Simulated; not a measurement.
# BeSn2S3 at 2 levels of theory: results, times and hardware

The system is a crystal of composition BeSn2S3. A run at the r²SCAN level (6 atoms, 8×8×6 k mesh) needed 59 s, on 1 thread of an Intel Xeon Platinum 8559C (Emerald Rapids).

Cell: 6 atoms, space group Cm, edges of 9.210, 9.210 and 5.266 Å, angles of 100.7°, 100.7° and 22.8°, 28.32 Å³ per atom. Single points, run with an electronic-structure code. Settings: an 8×8×6 k mesh; no spin polarisation. Each one ran with 1 thread of an Intel Xeon Platinum 8559C (Emerald Rapids).
- PBE (plane waves to 420 eV with PAW; started from an earlier run; also analysis of states): 30 s; gap 1.06 eV
- r²SCAN (plane waves to 500 eV with PAW; also forces and stress): 59 s; gap 1.27 eV, pressure −1.1 GPa, largest force 0.245 eV/Å

No ratio is drawn from the two times, since the runs differ in settings.

The r²SCAN run was launched with `dft run input.yaml --threads 1 --pin off --max-ram 2560MiB --backend cpu --events-out ev --progress --plain --runs-dir out`.

Each time is the wall time of a single run on a host shared with other jobs, which makes it rough. The program was a development build of December 2026, and later builds may differ in speed. Gaps are read on the k mesh, which can miss the band edges. The results hold for the settings shown, and need not be converged.
